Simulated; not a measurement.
# The cost of calculations on C2H3NO

C2H3NO (SMILES NC=C=O) has 7 atoms, and is taken here as neutral and with spin multiplicity 1. A run at the CCSD(T)/def2-TZVPP level (166 basis functions) finished in 25 s, on 2 threads of an Arm Neoverse V2.

Neighbour distances include: C–O 1.16 Å, C–N 1.43 Å, C–C 1.32 Å, N–H 1.01 Å. Single points, run with an electronic-structure code. Hardware for each run: 2 threads of an Arm Neoverse V2.

| Method | Basis | Energy (hartree) | Correlation energy (hartree) | HOMO–LUMO gap (eV) | Dipole (D) | Wall time | Notes |
| --- | --- | --- | --- | --- | --- | --- | --- |
| LDA | def2-TZVPP (166 functions) | −206.33492 | – | 3.24 | – | 0.70 s |  |
| BLYP-D4 | def2-TZVPP (166 functions) | −207.98922 | – | 3.33 | – | 1.1 s |  |
| B97M-V | def2-TZVPP (166 functions) | −207.99746 | – | 4.00 | – | 4.9 s |  |
| r²SCAN-D4 | def2-TZVPP (166 functions) | −207.91607 | – | 3.80 | 1.02 | 2.8 s | also forces |
| HSE06-D4 | def2-TZVPP (166 functions) | −207.78354 | – | 4.91 | – | 1.6 s |  |
| PBE0-D4 | def2-TZVPP (166 functions) | −207.79399 | – | 5.70 | – | 1.4 s |  |
| r²SCAN0-D4 | def2-TZVPP (166 functions) | −207.88245 | – | 6.00 | – | 2.4 s |  |
| PBE-QIDH | def2-TZVPP (166 functions) | −207.75371 | – | – | – | 2.5 s | 4 frozen orbitals |
| MP2 | def2-QZVPP (318 functions) | −207.63582 | −0.79805 | – | – | 8.5 s | 4 frozen orbitals |
| RPA@PBE | def2-TZVPP (166 functions) | −207.94583 | −1.16238 | – | – | 3.1 s | 4 frozen orbitals |
| CCSD(T) | def2-TZVPP (166 functions) | −207.62061 | −0.79214 | – | – | 25 s | 4 frozen orbitals |

At the same numerical settings on the same kind of machine, PBE-QIDH/def2-TZVPP took about 2.2 times as long as BLYP-D4/def2-TZVPP, RPA@PBE/def2-TZVPP about 2.7 times and CCSD(T)/def2-TZVPP about 22 times. No ratio to BLYP-D4/def2-TZVPP is drawn for r²SCAN-D4/def2-TZVPP or MP2/def2-QZVPP, since the runs differ in settings.

The CCSD(T)/def2-TZVPP run was launched with `dft run in.yaml --threads 2 --pin off --events-out ev --progress --plain --max-ram 4352MiB`.

Each time is the wall time of a single run on a host shared with other jobs, which makes it rough. The times of the program are those of a development build of December 2026. Unless noted, its times include a search for a lower state from other starts. Results belong to these settings; their convergence is not shown here.
